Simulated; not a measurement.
AlNH6S: results and run times by method

AlNH6S has 9 atoms, and is taken here as neutral and with spin multiplicity 1. A geometry optimisation at the PBE0/def2-SVP level (80 basis functions) finished in 34 s, on 1 thread of an Intel Xeon Platinum 8259CL (Cascade Lake). Every run below took under a minute.

Neighbour distances at the start: Al–S 2.25 Å, S–H 1.35 Å, Al–H 1.58 Å, N–H 1.02 to 1.04 Å. No bond of normal length joins AlH3S and NH3, which come within 2.61 Å. Geometry optimisation, computed with an electronic-structure code. Settings: def2-SVP (80 functions). PBE0 took 34 s on 1 thread of an Intel Xeon Platinum 8259CL (Cascade Lake). Result: energy −698.48069 hartree, dipole 5.91 D.

Neighbour distances at the start: Al–S 2.25 Å, S–H 1.37 Å, Al–H 1.59 Å, N–H 1.03 Å. No bond of normal length joins AlH3S and NH3, which come within 2.66 Å. Geometry optimisation, run with an electronic-structure code. Settings: def2-SVP (80 functions). BLYP-D4 took 16 s on 2 threads of an Intel Xeon Platinum 8259CL (Cascade Lake). Result: energy −698.77155 hartree, dipole 5.69 D.

The PBE0 run was launched with:
    dft run input.yaml --threads 1 --pin off --max-ram 2048MiB --backend cpu --events-out ev --progress --plain --runs-dir out

Times are wall-clock times, each measured once on a shared host, where other jobs can slow it. The program was a development build of December 2026, and later builds may differ in speed. Unless noted, its times include a search for a lower state from other starts. The results hold for the settings shown, and need not be converged.
